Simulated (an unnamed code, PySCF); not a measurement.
# Timings for C2H6SSi: PBE, CCSD(T) and more

C2H6SSi (SMILES C=C[SiH2]S) has 10 atoms, and is taken here as neutral and with spin multiplicity 1. A run at the CCSD(T)/def2-TZVPP level (230 basis functions) needed 2.0 min in the unnamed code, on 2 threads of an Arm Neoverse V1. Every run below took under five minutes.

Neighbour distances include: Si–S 2.14 Å, Si–C 1.85 Å, C–C 1.33 Å, S–H 1.34 Å. Single points, computed with the unnamed code. Each one ran with 2 threads of an Arm Neoverse V1.

| Method | Basis | Energy (hartree) | Correlation energy (hartree) | HOMO–LUMO gap (eV) | Dipole (D) | Wall time | Notes |
| --- | --- | --- | --- | --- | --- | --- | --- |
| LDA | def2-TZVPP (230 functions) | −764.26400 | – | 4.27 | – | 1.9 s |  |
| revPBE-D4 | def2-TZVPP (230 functions) | −767.42939 | – | 4.43 | – | 3.1 s |  |
| B97M-V | def2-TZVPP (230 functions) | −767.39113 | – | 5.01 | – | 15 s |  |
| r²SCAN-D4 | def2-TZVPP (230 functions) | −767.46004 | – | 4.87 | 1.77 | 7.5 s | also forces |
| HSE06-D4 | def2-TZVPP (230 functions) | −767.18810 | – | 5.80 | – | 4.8 s |  |
| PBE0-D4 | def2-TZVPP (230 functions) | −767.20759 | – | 6.58 | – | 4.7 s |  |
| r²SCANh-D4 | def2-TZVPP (230 functions) | −767.45370 | – | 5.67 | – | 8.0 s |  |
| PBE-QIDH | def2-TZVPP (230 functions) | −767.01822 | – | – | – | 8.5 s | 12 frozen orbitals |
| MP2 | def2-QZVPP (434 functions) | −766.45366 | −0.67215 | – | – | 32 s | 12 frozen orbitals |
| RPA@PBE | def2-TZVPP (230 functions) | −766.80285 | −1.09402 | – | – | 7.5 s | 12 frozen orbitals |
| CCSD(T) | def2-TZVPP (230 functions) | −766.46738 | −0.70976 | – | – | 2.0 min | 12 frozen orbitals |

On like hardware and at like settings, PBE-QIDH/def2-TZVPP took about 4.5 times as long as LDA/def2-TZVPP, RPA@PBE/def2-TZVPP about 3.9 times and CCSD(T)/def2-TZVPP about 64 times. No ratio to LDA/def2-TZVPP is drawn for r²SCAN-D4/def2-TZVPP or MP2/def2-QZVPP, since the runs differ in settings.

Another geometry was used too. Neighbour distances include: Si–S 2.15 Å, Si–C 1.86 Å, C–C 1.34 Å, S–H 1.35 Å. NMR calculations, run with PySCF 2.14.0 (with in-house routines). Settings: pcSseg-2 (242 functions); density fitting. Each one ran with 1 thread of an Arm Neoverse V1.

| Method | Mean C shielding (ppm) | Mean H shielding (ppm) | HOMO–LUMO gap (eV) |
| --- | --- | --- | --- |
| PBE | 32.4 | 26.25 | 4.34 |
| PBE0 | 35.7 | 26.34 | 6.52 |

The CCSD(T)/def2-TZVPP run was launched with `dft run in.yaml --threads 2 --pin off --events-out ev --progress --plain --max-ram 4352MiB`.

Each time is the wall time of a single run on a shared host, where other jobs can slow it. The unnamed code was a development build of December 2026, and later builds may differ in speed. Unless noted, its times include a search for a lower state from other starts. Results belong to these settings; their convergence is not shown here.
